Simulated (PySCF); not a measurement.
C6H12O2Si: results and run times by method

C6H12O2Si (SMILES C=C[Si](C=C)(OC)OC) has 21 atoms, and is taken here as neutral and with spin multiplicity 1. An NMR calculation at the PBE0/pcSseg-1 level (220 basis functions) needed 33 s in PySCF, on 2 threads of an Intel Xeon at 2.6 GHz. Every run below took under a minute.

Neighbour distances include: Si–O 1.65 to 1.67 Å, Si–C 1.86 to 1.87 Å, C–O 1.40 Å, C–C 1.34 Å. NMR calculations, computed with PySCF 2.14.0 (with in-house routines). Settings: pcSseg-1 (220 functions); density fitting. Hardware for each run: 2 threads of an Intel Xeon at 2.6 GHz.

Method   Mean C shielding (ppm)  Mean H shielding (ppm)  HOMO–LUMO gap (eV)  Wall time  Notes
PBE0     71.4                    26.28                   7.14                33 s       also field gradients and fields on a grid
ωB97X-D  71.2                    26.42                   10.85               29 s

No ratio is drawn from the two times, since the runs differ in settings.

Times are wall-clock times, each measured once on a host shared with other jobs, which makes it rough. Results belong to these settings; their convergence is not shown here.
